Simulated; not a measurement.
Timings for YCl3: PBE and r²SCAN

The system is a periodic cell of composition YCl3. A relaxation of the atoms at the r²SCAN level (32 atoms, 2×2×2 shifted k mesh) finished in 2.1 min, on 8 threads of an Arm Neoverse V1.

Starting cell: 32 atoms, space group P1, edges of 10.343, 10.343 and 11.836 Å, angles of 103°, 111.1° and 109.3°, 32.07 Å³ per atom. Relaxation of the atoms, computed with an electronic-structure code. Settings: plane waves to 500 eV with PAW; a 2×2×2 shifted k mesh; no spin polarisation. r²SCAN took 2.1 min on 8 threads of an Arm Neoverse V1. Result: gap 5.38 eV.

Starting cell: 32 atoms, space group P1, edges of 10.754, 10.754 and 12.235 Å, angles of 105.4°, 106.9° and 111.6°, 35.74 Å³ per atom. Relaxation of the atoms, run with an electronic-structure code. Settings: plane waves to 420 eV with PAW; a 2×2×2 shifted k mesh; no spin polarisation. PBE took 32 s on 8 threads of an Intel Xeon 6975P-C (Granite Rapids). Result: gap 5.03 eV.

The r²SCAN run was launched with:
    dft run input.yaml --threads 8 --pin off --max-ram 16384MiB --backend cpu --events-out ev --progress --plain --runs-dir out

Each time is the wall time of a single run on a host shared with other jobs, which makes it rough. The program was a development build of December 2026, and later builds may differ in speed. Gaps are read on the k mesh, which can miss the band edges. Results belong to these settings; their convergence is not shown here.
